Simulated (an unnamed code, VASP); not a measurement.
# The cost of calculations on Li2ZnO2

The system is a crystal of composition Li2ZnO2. A run at the HSE06 level (5 atoms, 6×6×4 k mesh) took 20 min in VASP, with 2 MPI ranks on an AMD EPYC 7R13 (Zen 3).

Cell: 5 atoms, space group P-3m1, edges of 3.160, 3.160 and 5.178 Å, angles of 90°, 90° and 120°, 8.95 Å³ per atom. Single points with forces and stress, run with VASP 6.6.1. Settings: no spin polarisation.
- PBE (plane waves to 520 eV with PAW (Li_sv, O, Zn); 12×12×6 mesh; also fields on a grid): 32 s with 1 MPI rank on an Intel Xeon 6975P-C (Granite Rapids); gap 2.93 eV, largest force 0.022 eV/Å
- r²SCAN (plane waves to 830 eV with PAW (Li_sv, O, Zn); 12×12×6 mesh): 9.8 min with 1 MPI rank on an AMD EPYC (Zen 5); gap 3.58 eV, pressure −4.7 GPa, largest force 0.154 eV/Å
- HSE06 (plane waves to 520 eV with PAW (Li_sv, O, Zn); 6×6×4 mesh; PRECFOCK = Fast): 20 min with 2 MPI ranks on an AMD EPYC 7R13 (Zen 3); gap 4.63 eV, largest force 0.177 eV/Å

No ratio to PBE is drawn for r²SCAN or HSE06, since the runs differ in hardware and settings. The times of r²SCAN and HSE06 include a first step with PBE, which took 2.1 min and 8.8 s.

The cell is the same as above. Single points, run with the unnamed code. Settings: no spin polarisation. Each run used 1 thread of an Intel Xeon 6975P-C (Granite Rapids).
- PBE (plane waves to 420 eV with PAW; 12×12×6 mesh; started from an earlier run; also analysis of states): gap 2.93 eV
- r²SCAN (plane waves to 500 eV with PAW; 12×12×6 mesh; started from an earlier run; also analysis of states): gap 3.54 eV
- HSE06 (plane waves to 420 eV with PAW; 6×6×4 mesh; also forces, stress, bands on a path, DOS, populations and fields on a grid): gap 4.66 eV, pressure −4.9 GPa, largest force 0.205 eV/Å

No ratio to PBE is drawn for r²SCAN or HSE06, since the runs differ in settings.

Each step of the HSE06 (VASP) run was launched with `mpirun -np 2 vasp_std > vasp.out`.

Each time is the wall time of a single run on a host shared with other jobs, which makes it rough. Gaps are read on the k mesh, which can miss the band edges. Results belong to these settings; their convergence is not shown here.
